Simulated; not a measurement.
# SiN2H at 11 levels of theory: results, times and hardware

SiN2H has 4 atoms, and is taken here as neutral and with spin multiplicity 4, which need not be its ground state. A run at the CCSDT(Q)/cc-pVTZ level (108 basis functions) finished in 59 s, on one NVIDIA H100 GPU and 2 threads of an AMD EPYC 7R13 (Zen 3).

Neighbour distances: Si–N 1.57 to 1.63 Å, N–H 1.01 Å. Single points, run with an electronic-structure code.

| Method | Basis | Energy (hartree) | Correlation energy (hartree) | Wall time | Hardware | Notes |
| --- | --- | --- | --- | --- | --- | --- |
| PBE | cc-pVTZ (108 functions) | −399.14037 | – | 1.7 s | 1 × NVIDIA H100 + 2 threads, AMD EPYC 7R13 (Zen 3) | unrestricted |
| r²SCAN | cc-pVTZ (108 functions) | −399.32649 | – | 2.0 s | 1 × NVIDIA H100 + 2 threads, AMD EPYC 7R13 (Zen 3) | unrestricted |
| HF | cc-pVTZ (108 functions) | −398.26016 | – | 12 s | 1 thread, AMD EPYC 7R13 (Zen 3) | unrestricted |
| B3LYP | cc-pVTZ (108 functions) | −399.42705 | – | 1.6 s | 1 × NVIDIA H100 + 2 threads, AMD EPYC 7R13 (Zen 3) | unrestricted |
| PBE0 | cc-pVTZ (108 functions) | −399.15441 | – | 1.7 s | 1 × NVIDIA H100 + 2 threads, AMD EPYC 7R13 (Zen 3) | unrestricted |
| ωB97M-V | cc-pVTZ (108 functions) | −399.35033 | – | 2.8 s | 1 × NVIDIA H100 + 2 threads, AMD EPYC 7R13 (Zen 3) | unrestricted |
| PBE-QIDH | cc-pVTZ (108 functions) | −399.04007 | – | 2.6 s | 1 × NVIDIA H100 + 2 threads, AMD EPYC 7R13 (Zen 3) | 7 frozen orbitals; unrestricted |
| RPA@PBE | cc-pVTZ (108 functions) | −398.97624 | −0.78820 | 2.1 s | 1 × NVIDIA H100 + 2 threads, AMD EPYC 7R13 (Zen 3) | 7 frozen orbitals; unrestricted |
| SC-NEVPT2(5,5) | 6-31G (33 functions) | −398.31112 | – | 1.5 s | 1 thread, Arm Neoverse V2 | restricted open-shell |
| CCSD(T) | cc-pVTZ (108 functions) | −398.74762 | −0.48745 | 15 s | 1 × NVIDIA H100 + 2 threads, AMD EPYC 7R13 (Zen 3) | 7 frozen orbitals; unrestricted |
| CCSDT(Q) | cc-pVTZ (108 functions) | −398.75424 | −0.49407 | 59 s | 1 × NVIDIA H100 + 2 threads, AMD EPYC 7R13 (Zen 3) | 7 frozen orbitals; unrestricted |

No ratio to PBE/cc-pVTZ is drawn for the higher levels, because of different hardware or settings or searches for a lower state. CCSDT(Q)/cc-pVTZ lies 6.62 millihartree below CCSD(T)/cc-pVTZ. The T1 diagnostic reaches 0.070, so coupled cluster is less dependable here than usual.

The CCSDT(Q)/cc-pVTZ run was launched with `dft run in.yaml --threads 2 --pin off --events-out ev --progress --plain --max-ram 15360MiB --backend cuda --devices 0, --max-vram 18GiB`.

Times are wall-clock times, each measured once on a host shared with other jobs, which makes it rough. Other jobs may have used the GPU too. The times of the program are those of a development build of December 2026. Unless noted, its times include a search for a lower state from other starts. Results belong to these settings; their convergence is not shown here.
